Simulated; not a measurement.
# Timings for C3H8AlCl: PBE and PBE0

C3H8AlCl (SMILES [CH3][Al]([CH3])[CH2]Cl) has 13 atoms, and is taken here as neutral and with spin multiplicity 1. A geometry optimisation at the PBE0/STO-3G level (41 basis functions) took 78 s, on 1 thread of an Intel Xeon Platinum 8375C (Ice Lake). Every run below took under five minutes.

Neighbour distances at the start: C–Cl 1.78 Å, Al–C 1.96 to 2.00 Å, C–H 1.05 to 1.20 Å. Geometry optimisations, run with an electronic-structure code.
- PBE-D4 (def2-SVP, 118 functions): 21 s on 4 threads of an Arm Neoverse V2; energy −820.97543 hartree, dipole 1.12 D
- PBE0 (STO-3G, 41 functions): 78 s on 1 thread of an Intel Xeon Platinum 8375C (Ice Lake); energy −812.09781 hartree, dipole 1.89 D

No ratio is drawn from the two times, since the runs differ in hardware and settings.

The PBE0/STO-3G run was launched with `dft run input.yaml --threads 1 --pin off --max-ram 2048MiB --backend cpu --events-out ev --progress --plain --runs-dir out`.

Each time is the wall time of a single run on a shared host, where other jobs can slow it. The program was a development build of December 2026, and later builds may differ in speed. Unless noted, its times include a search for a lower state from other starts. Results belong to these settings; their convergence is not shown here.
